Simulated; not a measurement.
# C2H3BMg at 6 levels of theory: results, times and hardware

C2H3BMg has 7 atoms, and is taken here as neutral and with spin multiplicity 1. A run at the CCSD(T)/def2-TZVPP level (167 basis functions) needed 54 s, on 2 threads of an Intel Xeon at 2.5 GHz. Every run below took under a minute.

Neighbour distances include: Mg–C 2.03 Å, C–C 1.23 Å, B–C 1.50 Å, Mg–H 1.69 Å. Single points, computed with an electronic-structure code. Settings: def2-TZVPP (167 functions). Hardware for each run: 2 threads of an Intel Xeon at 2.5 GHz.
- PBE-D4: 3.0 s; energy −302.62032 hartree
- r²SCAN-D4: 4.9 s; energy −302.80020 hartree
- B3LYP-D4: 4.1 s; energy −302.93736 hartree
- PBE0-D4: 4.5 s; energy −302.65096 hartree, HOMO–LUMO gap 5.21 eV
- ωB97M-V: 11 s; energy −302.83681 hartree
- CCSD(T) (4 frozen orbitals): 54 s; energy −302.39350 hartree, correlation energy −0.65006 hartree

With matching settings and hardware, r²SCAN-D4 took about 1.6 times as long as PBE-D4, ωB97M-V about 3.5 times and CCSD(T) about 18 times.

The CCSD(T) run was launched with `dft run in.yaml --threads 2 --pin off --events-out ev --progress --plain --max-ram 4352MiB`.

Times are wall-clock times, each measured once on a host shared with other jobs, which makes it rough. The program was a development build of December 2026, and later builds may differ in speed. Unless noted, its times include a search for a lower state from other starts. Results belong to these settings; their convergence is not shown here.
